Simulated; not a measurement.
# How long does RPA@PBE take for C19H30O2S?

C19H30O2S (SMILES CC(=O)SCCCCCCCCCCCOc1ccccc1) has 52 atoms, and is taken here as neutral and with spin multiplicity 1. A run at the RPA@PBE/def2-SVP level (462 basis functions) finished in 6.0 s, on one NVIDIA H100 GPU and 2 threads of an AMD EPYC 7R13 (Zen 3), building on an earlier run.

Neighbour distances: C–S 1.80 to 1.83 Å, C–O 1.22 to 1.42 Å, C–C 1.40 to 1.54 Å, C–H 1.10 to 1.12 Å. Single points, run with an electronic-structure code. Settings: no search from other starts. Each one ran with one NVIDIA H100 GPU and 2 threads of an AMD EPYC 7R13 (Zen 3).

| Method | Basis | Energy (hartree) | Correlation energy (hartree) | HOMO–LUMO gap (eV) | Dipole (D) | Wall time | Notes |
| --- | --- | --- | --- | --- | --- | --- | --- |
| PBE-D4 | def2-TZVP (868 functions) | −1289.79373 | – | 3.60 | – | 3.5 s | density fitting; started from an earlier run |
| r²SCAN-D4 | def2-TZVP (868 functions) | −1290.54518 | – | 3.98 | – | 4.4 s | density fitting; started from an earlier run |
| HF | STO-3G (144 functions) | −1269.08725 | – | 13.67 | – | 1.4 s |  |
| PBE0-D4 | def2-TZVP (868 functions) | −1289.91951 | – | 5.67 | 1.70 | 5.5 s | density fitting; started from an earlier run; also forces |
| r²SCAN0-D4 | def2-TZVP (868 functions) | −1290.44618 | – | 5.92 | – | 4.6 s | density fitting; started from an earlier run |
| ωB97M-V | def2-TZVP (868 functions) | −1290.64570 | – | 9.94 | – | 7.5 s | density fitting; started from an earlier run |
| B2PLYP | def2-TZVP (868 functions) | −1290.13171 | – | – | – | 15 s | 26 frozen orbitals; density fitting; started from an earlier run; also forces |
| MP2 | def2-SVP (462 functions) | −1286.56478 | −3.12282 | – | – | 4.1 s | 26 frozen orbitals; started from an earlier run |
| RPA@PBE | def2-SVP (462 functions) | −1288.30641 | −5.03602 | – | – | 6.0 s | 26 frozen orbitals; started from an earlier run |

No ratio to PBE-D4/def2-TZVP is drawn for the higher levels, because of different settings or a start from an earlier run.

The RPA@PBE/def2-SVP run was launched with `dft run in.yaml --threads 2 --pin off --events-out ev --progress --plain --max-ram 31744MiB --backend cuda --devices 0, --max-vram 18GiB`.

Each time is the wall time of a single run on a host shared with other jobs, which makes it rough. Other jobs may have used the GPU too. The times of the program are those of a development build of December 2026. The results hold for the settings shown, and need not be converged.
